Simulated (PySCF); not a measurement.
# What PBE and PBE0 cost for C2H2BeO

C2H2BeO has 6 atoms, and is taken here with a charge of +2 and with spin multiplicity 1. A run at the PBE0-D3(BJ)/def2-TZVP level (124 basis functions) finished in 2.1 s in PySCF, on 1 thread of an Arm Neoverse V1.

Neighbour distances: C–O 1.23 Å, C–C 1.27 Å, Be–O 1.46 Å, C–H 1.11 Å. Single points, run with PySCF 2.14.0 (with in-house routines). Settings: def2-TZVP (124 functions); density fitting. Each one ran with 1 thread of an Arm Neoverse V1.

| Method | Energy (hartree) | HOMO–LUMO gap (eV) | Wall time |
| --- | --- | --- | --- |
| PBE-D3(BJ) | −166.36614 | 1.40 | 4.9 s |
| TPSS-D3(BJ) | −166.60888 | 1.59 | 7.2 s |
| HF | −165.65013 | 8.85 | 0.62 s |
| PBE0-D3(BJ) | −166.37061 | 3.48 | 2.1 s |
| ωB97X-D3(BJ) | −166.62426 | 7.77 | 2.4 s |

No ratio to PBE-D3(BJ) is drawn for TPSS-D3(BJ), PBE0-D3(BJ) or ωB97X-D3(BJ), because of different settings or a very short run.

Times are wall-clock times, each measured once on a host shared with other jobs, which makes it rough. The results hold for the settings shown, and need not be converged.
